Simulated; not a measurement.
# The cost of calculations on C5H7FN2O

C5H7FN2O (SMILES CC(C)c1noc(F)n1) has 16 atoms, and is taken here as neutral and with spin multiplicity 1. A run at the r²SCAN-D4/def2-SVP level (161 basis functions) took 3.3 s, on 4 threads of an Arm Neoverse V1. Every run below took under ten seconds.

Neighbour distances include: C–F 1.30 Å, N–O 1.37 Å, C–O 1.33 Å, C–N 1.28 to 1.37 Å. Single points, run with an electronic-structure code. Each run used 4 threads of an Arm Neoverse V1.

| Method | Basis | Energy (hartree) | Wall time | Notes |
| --- | --- | --- | --- | --- |
| r²SCAN-D4 | def2-SVP (161 functions) | −478.66580 | 3.3 s | no search from other starts |
| HF | STO-3G (52 functions) | −470.45802 | 0.31 s |  |

No cost ratio is given, since the runs differ in settings.

The r²SCAN-D4/def2-SVP run was launched with `dft run input.yaml --threads 4 --pin off --max-ram 7830MiB --events-out events.jsonl --progress --plain --runs-dir runs`.

Each time is the wall time of a single run on a shared host, where other jobs can slow it. The times of the program are those of a development build of December 2026. Unless noted, its times include a search for a lower state from other starts. The results hold for the settings shown, and need not be converged.
